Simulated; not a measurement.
# SiPH2O2: results and run times by method

SiPH2O2 (SMILES O=[Si]OP) has 6 atoms, and is taken here as neutral and with spin multiplicity 2. A run at the r²SCAN-D4/def2-SVP level (74 basis functions) needed 7.5 s, on 1 thread of an AMD EPYC (Zen 3). Every run below took under ten seconds.

Neighbour distances: P–O 1.68 Å, Si–O 1.51 to 1.61 Å, P–H 1.41 Å. Single points, run with an electronic-structure code. Settings: unrestricted. Each one ran with 1 thread of an AMD EPYC (Zen 3).
- r²SCAN-D4 (def2-SVP, 74 functions; no search from other starts): 7.5 s; energy −782.04543 hartree
- HF (STO-3G, 30 functions): 1.6 s; energy −771.28884 hartree

No ratio is drawn from the two times, since the runs differ in settings.

The r²SCAN-D4/def2-SVP run was launched with `dft run input.yaml --threads 1 --pin off --max-ram 2610MiB --events-out events.jsonl --progress --plain --runs-dir runs`.

Times are wall-clock times, each measured once on a host shared with other jobs, which makes it rough. The program was a development build of December 2026, and later builds may differ in speed. Unless noted, its times include a search for a lower state from other starts. The results hold for the settings shown, and need not be converged.
